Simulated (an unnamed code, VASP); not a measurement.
# The cost of calculations on LaSi15C15

The system is a supercell of composition LaSi15C15.

Cell: 31 atoms, edges of 6.188, 6.188 and 10.129 Å, angles of 90°, 90° and 120°, 10.83 Å³ per atom. Single points with forces, computed with the unnamed code. Settings: spin-polarised; total moment held. Hardware for each run: one NVIDIA H100 GPU and 2 threads of an AMD EPYC 7R13 (Zen 3).

| Method | Basis | k mesh | Gap (eV) | Largest force (eV/Å) | Net moment (μB) | Wall time |
| --- | --- | --- | --- | --- | --- | --- |
| LDA | PAW (an earlier set), 420 eV | 1×1×1 shifted | 0.34 | 0.131 | 1.00 | 18 s |
| PBE | PAW (an earlier set), 420 eV | 2×2×2 shifted | 0.12 | 0.762 | 1.00 | 20 s |
| r²SCAN | PAW (an earlier set), 500 eV | 1×1×1 shifted | 0.93 | 0.331 | 1.00 | 26 s |

No ratio to PBE is drawn for r²SCAN, since the runs differ in settings. A busy host probably lengthened the runs of LDA, PBE and r²SCAN.

Another structure of this composition: 31 atoms, edges of 7.586 Å, angles of 109.5°, 10.84 Å³ per atom. Single point with forces, stress and populations, run with VASP 6.6.1. Settings: plane waves to 520 eV with PAW (C, La, Si); a 1×1×1 k mesh; spin-polarised; total moment held; PBE0 (PRECFOCK = Fast). Result: pressure 3.0 GPa, largest force 0.227 eV/Å, net moment 1.00 μB.

PBE0 includes a first step with PBE.

Each step of the PBE0 run was launched with `mpirun -np 1 vasp_gam > vasp.out`.

Times are wall-clock times, each measured once on a shared host, where other jobs can slow it. Other jobs may have used the GPU too. The unnamed code was a development build of December 2026, and later builds may differ in speed. With spin, its times can include a search for a lower state. Gaps lie between the cell's highest filled and lowest empty level on the k mesh. The 1×1×1 mesh is coarse, and a denser one would cost more. Results belong to these settings; their convergence is not shown here.
